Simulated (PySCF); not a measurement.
# C4H3N at 3 levels of theory: results, times and hardware

C4H3N (SMILES [CH2][C+]=CC#N) has 8 atoms, and is taken here with a charge of +1 and with spin multiplicity 2. A run at the ωB97X-D3(BJ)/ma-def2-TZVP level (193 basis functions) needed 17 s in PySCF, on 1 thread of an Arm Neoverse V2. Every run below took under a minute.

Neighbour distances: C–N 1.17 Å, C–C 1.29 to 1.40 Å, C–H 1.10 Å. Single points, computed with PySCF 2.14.0 (with in-house routines). Settings: unrestricted; density fitting. Each run used 1 thread of an Arm Neoverse V2.
- BLYP (pcseg-1, 85 functions): 5.0 s; energy −208.43940 hartree
- TPSS-D3(BJ) (6-31G, 51 functions): 7.5 s; energy −208.53202 hartree
- ωB97X-D3(BJ) (ma-def2-TZVP, 193 functions; continuum solvent, dimethylsulfoxide): 17 s; energy −208.78129 hartree

No ratio to BLYP/pcseg-1 is drawn for TPSS-D3(BJ)/6-31G or ωB97X-D3(BJ)/ma-def2-TZVP, since the runs differ in settings.

Times are wall-clock times, each measured once on a host shared with other jobs, which makes it rough. The results hold for the settings shown, and need not be converged.
